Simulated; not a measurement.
# WB31As32 at 2 levels of theory: results, times and hardware

The system is a supercell of composition WB31As32 with a charge of +3 per cell. A run at the HSE06 level (64 atoms, 1×1×1 shifted k mesh) needed 28 s, on one NVIDIA GB300 GPU and 8 threads of an Arm Neoverse V2. Every run below took under a minute.

Cell: 64 atoms, edges of 9.536 Å, angles of 90°, 13.55 Å³ per atom. Single point with forces, populations and analysis of states, run with an electronic-structure code. Settings: plane waves to 420 eV with PAW; a 1×1×1 shifted k mesh; no spin polarisation; symmetry off. HSE06 took 28 s on one NVIDIA GB300 GPU and 8 threads of an Arm Neoverse V2. Result: largest force 0.309 eV/Å.

At one k point in this cell, the results of HSE06 may be off.

Starting cell: 64 atoms, edges of 9.536 Å, angles of 90°, 13.55 Å³ per atom. Its atoms' positions may differ from those above. Relaxation of the atoms, run with an electronic-structure code. Further output: populations. Settings: plane waves to 420 eV with PAW; a 1×1×1 shifted k mesh; no spin polarisation; symmetry off. PBEsol took 12 s on one NVIDIA GB300 GPU and 8 threads of an Arm Neoverse V2. Result: gap 0.81 eV.

The HSE06 run was launched with `dft run in.yaml --threads 8 --pin off --max-ram 118750MiB --runs-dir r --events-out ev --progress --plain --backend cuda --devices 0,`.

Times are wall-clock times, each measured once on a shared host, where other jobs can slow it. Other jobs may have used the GPU too. The times of the program are those of a development build of December 2026. Gaps lie between the cell's highest filled and lowest empty level on the k mesh. Results belong to these settings; their convergence is not shown here.
